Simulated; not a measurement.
# What PBE and r²SCAN cost for InGa3As4

The system is a periodic cell of composition InGa3As4. A relaxation of cell and atoms at the r²SCAN level (16 atoms, 4×4×4 k mesh) finished in 3.7 min, on 8 threads of an Arm Neoverse V2. Every run below took under five minutes.

Starting cell: 16 atoms, space group P1, edges of 7.047, 7.047 and 8.138 Å, angles of 90°, 106.8° and 99.6°, 23.82 Å³ per atom. Relaxations of cell and atoms, run with an electronic-structure code. Settings: a 4×4×4 k mesh; no spin polarisation.

| Method | Basis | Relaxed volume (Å³/atom) | Gap (eV) | Wall time | Hardware |
| --- | --- | --- | --- | --- | --- |
| LDA | PAW (an earlier set), 420 eV | 23.27 | 0.17 | 2.9 min | 8 threads, Arm Neoverse V1 |
| PBE | PAW (an earlier set), 420 eV | 25.15 | none | 3.0 min | 8 threads, Arm Neoverse V1 |
| r²SCAN | PAW (an earlier set), 500 eV | 24.12 | 0.63 | 3.7 min | 8 threads, Arm Neoverse V2 |

No ratio to PBE is drawn for r²SCAN, since the runs differ in hardware and settings.

The r²SCAN run was launched with `dft run input.yaml --threads 8 --pin off --max-ram 22528MiB --backend cpu --events-out ev --progress --plain --runs-dir out`.

Times are wall-clock times, each measured once on a host shared with other jobs, which makes it rough. The program was a development build of December 2026, and later builds may differ in speed. Gaps are read on the k mesh, which can miss the band edges. Results belong to these settings; their convergence is not shown here.
